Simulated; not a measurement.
# Timings for C2H4CuN2O2: PBE, PBE0 and more

C2H4CuN2O2 has 11 atoms, and is taken here with a charge of +1 and with spin multiplicity 1. A run at the PBE0-D4/def2-TZVP level (255 basis functions) needed 1.7 s, on 4 threads of an AMD EPYC 9R45 (Zen 5). Every run below took under ten seconds.

Neighbour distances: Cu–O 2.06 Å, Cu–C 1.95 Å, C–N 1.16 Å, O–H 0.97 Å. Single points, run with an electronic-structure code. Settings: def2-TZVP (255 functions); no search from other starts. Each one ran with 4 threads of an AMD EPYC 9R45 (Zen 5).
- PBE-D4 (started from an earlier run): 1.1 s; energy −1978.26335 hartree, HOMO–LUMO gap 0.90 eV
- revPBE-D4 (started from an earlier run): 1.1 s; energy −1978.70583 hartree, HOMO–LUMO gap 0.91 eV
- PBE0-D4: 1.7 s; energy −1978.21343 hartree, HOMO–LUMO gap 2.64 eV

No ratio to PBE-D4 is drawn for PBE0-D4, since the runs differ in settings.

The PBE0-D4 run was launched with `dft run in.yaml --threads 4 --pin off --events-out ev --progress --plain --max-ram 4787MiB`.

Each time is the wall time of a single run on a shared host, where other jobs can slow it. The times of the program are those of a development build of December 2026. Results belong to these settings; their convergence is not shown here.
